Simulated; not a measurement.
# The cost of calculations on GeBr2

GeBr2 has 3 atoms, and is taken here with a charge of +1 and with spin multiplicity 2. A run at the CCSD(T)/def2-SVP level (96 basis functions) took 7.5 s, on 4 threads of an Intel Xeon at 2.7 GHz, building on an earlier run.

Neighbour distances: Ge–Br 2.23 Å. Single points, run with an electronic-structure code. Settings: unrestricted; no search from other starts. Each one ran with 4 threads of an Intel Xeon at 2.7 GHz.

| Method | Basis | Energy (hartree) | Correlation energy (hartree) | Wall time | Notes |
| --- | --- | --- | --- | --- | --- |
| LDA | def2-TZVP (144 functions) | −7214.79014 | – | 1.1 s | started from an earlier run |
| PBE-D4 | def2-TZVP (144 functions) | −7223.98395 | – | 1.9 s | started from an earlier run |
| r²SCAN-D4 | def2-TZVP (144 functions) | −7225.01991 | – | 3.4 s | started from an earlier run |
| BHLYP-D4 | def2-TZVP (144 functions) | −7225.02614 | – | 3.5 s | started from an earlier run |
| CAM-B3LYP-D4 | def2-TZVP (144 functions) | −7225.42439 | – | 4.1 s | started from an earlier run |
| HSE06 | def2-mTZVPP (108 functions) | −7224.20139 | – | 3.9 s | also forces |
| B2PLYP | def2-TZVP (144 functions) | −7223.92425 | – | 4.5 s | 27 frozen orbitals; started from an earlier run |
| MP2 | def2-TZVP (144 functions) | −7220.71335 | −0.74265 | 3.6 s | 27 frozen orbitals; started from an earlier run |
| RPA@PBE | def2-TZVP (144 functions) | −7221.02293 | −1.11917 | 2.7 s | 27 frozen orbitals; started from an earlier run |
| CCSD(T) | def2-SVP (96 functions) | −7219.73448 | −0.66555 | 7.5 s | 27 frozen orbitals; started from an earlier run |

No ratio to PBE-D4/def2-TZVP is drawn for the higher levels, because of different settings or a start from an earlier run.

The CCSD(T)/def2-SVP run was launched with `dft run in.yaml --threads 4 --pin off --events-out ev --progress --plain --max-ram 3916MiB`.

Times are wall-clock times, each measured once on a host shared with other jobs, which makes it rough. The program was a development build of December 2026, and later builds may differ in speed. Results belong to these settings; their convergence is not shown here.
